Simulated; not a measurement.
# How long does B3LYP take for GeH2OClF?

GeH2OClF has 6 atoms, and is taken here as neutral and with spin multiplicity 1. A geometry optimisation at the B3LYP-D4/def2-SVP level (88 basis functions) took 42 s, on 1 thread of an Arm Neoverse V1. Every run below took under a minute.

Neighbour distances at the start include: Ge–Cl 2.22 Å, Ge–F 1.68 Å, Ge–O 1.77 Å, Ge–H 1.55 Å. Geometry optimisation, run with an electronic-structure code. Settings: def2-SVP (88 functions). B3LYP-D4 took 42 s on 1 thread of an Arm Neoverse V1. Result: energy −2713.09409 hartree, dipole 1.02 D.

Neighbour distances at the start include: Ge–Cl 2.22 Å, Ge–F 1.68 Å, Ge–O 1.77 Å, Ge–H 1.55 Å. Geometry optimisation, computed with an electronic-structure code. Settings: def2-SVP (88 functions). BLYP-D4 took 44 s on 1 thread of an Arm Neoverse V2. Result: energy −2713.06579 hartree, dipole 0.99 D.

The B3LYP-D4 run was launched with `dft run input.yaml --threads 1 --pin off --max-ram 2048MiB --backend cpu --events-out ev --progress --plain --runs-dir out`.

Times are wall-clock times, each measured once on a shared host, where other jobs can slow it. The times of the program are those of a development build of December 2026. Unless noted, its times include a search for a lower state from other starts. Results belong to these settings; their convergence is not shown here.
